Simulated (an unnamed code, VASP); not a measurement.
The cost of calculations on Ge21Si3

The system is an interface cell of composition Ge21Si3. A run at the HSE06 level (24 atoms, 4×4×1 k mesh) finished in 56 s in the unnamed code, on one NVIDIA H100 GPU and 4 threads of an AMD EPYC 7R13 (Zen 3).

Cell: 24 atoms, edges of 3.842, 3.842 and 34.707 Å, angles of 90°. Single point with forces, populations and analysis of states, computed with the unnamed code. Settings: plane waves to 420 eV with PAW; a 4×4×1 k mesh; no spin polarisation. HSE06 took 56 s on one NVIDIA H100 GPU and 4 threads of an AMD EPYC 7R13 (Zen 3). Result: gap 0.69 eV, largest force 0.006 eV/Å.

The cell is the same as above. Single point with forces and stress, computed with VASP 6.6.1. Settings: plane waves to 410 eV with PAW (Ge_d, Si); a 6×6×1 k mesh; no spin polarisation. PBEsol result: gap 0.08 eV, largest force 0.007 eV/Å.

The HSE06 run was launched with:
    dft run in.yaml --threads 4 --pin off --max-ram 61750MiB --runs-dir r --events-out ev --progress --plain --backend cuda --devices 0, --max-vram 37GiB

Times are wall-clock times, each measured once on a host shared with other jobs, which makes it rough. Other jobs may have used the GPU too. The times of the unnamed code are those of a development build of December 2026. Gaps lie between the cell's highest filled and lowest empty level on the k mesh. Results belong to these settings; their convergence is not shown here.
